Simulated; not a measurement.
# Be32NS31 at 2 levels of theory: results, times and hardware

The system is a supercell of composition Be32NS31 with a charge of −1 per cell. A run at the HSE06 level (64 atoms, 1×1×1 shifted k mesh) took 8.4 s, on one NVIDIA GB200 GPU and 8 threads of an Arm Neoverse V2. Every run below took under ten seconds.

Cell: 64 atoms, edges of 9.676 Å, angles of 90°, 14.15 Å³ per atom. Single point with forces, populations and analysis of states, run with an electronic-structure code. Settings: plane waves to 420 eV with PAW; a 1×1×1 shifted k mesh; no spin polarisation; symmetry off. HSE06 took 8.4 s on one NVIDIA GB200 GPU and 8 threads of an Arm Neoverse V2. Result: gap 4.88 eV, largest force 0.072 eV/Å.

Starting cell: 64 atoms, edges of 9.676 Å, angles of 90°, 14.15 Å³ per atom. Its atoms' positions may differ from those above. Relaxation of the atoms, run with an electronic-structure code. Further output: populations. Settings: plane waves to 420 eV with PAW; a 1×1×1 shifted k mesh; no spin polarisation; symmetry off. PBEsol took 4.3 s on one NVIDIA GB200 GPU and 8 threads of an Arm Neoverse V2. Result: gap 3.70 eV.

The HSE06 run was launched with `dft run in.yaml --threads 8 --pin off --max-ram 118750MiB --runs-dir r --events-out ev --progress --plain --backend cuda --devices 0, --max-vram 170GiB`.

Each time is the wall time of a single run on a shared host, where other jobs can slow it. Other jobs may have used the GPU too. The times of the program are those of a development build of December 2026. Gaps lie between the cell's highest filled and lowest empty level on the k mesh. The results hold for the settings shown, and need not be converged.
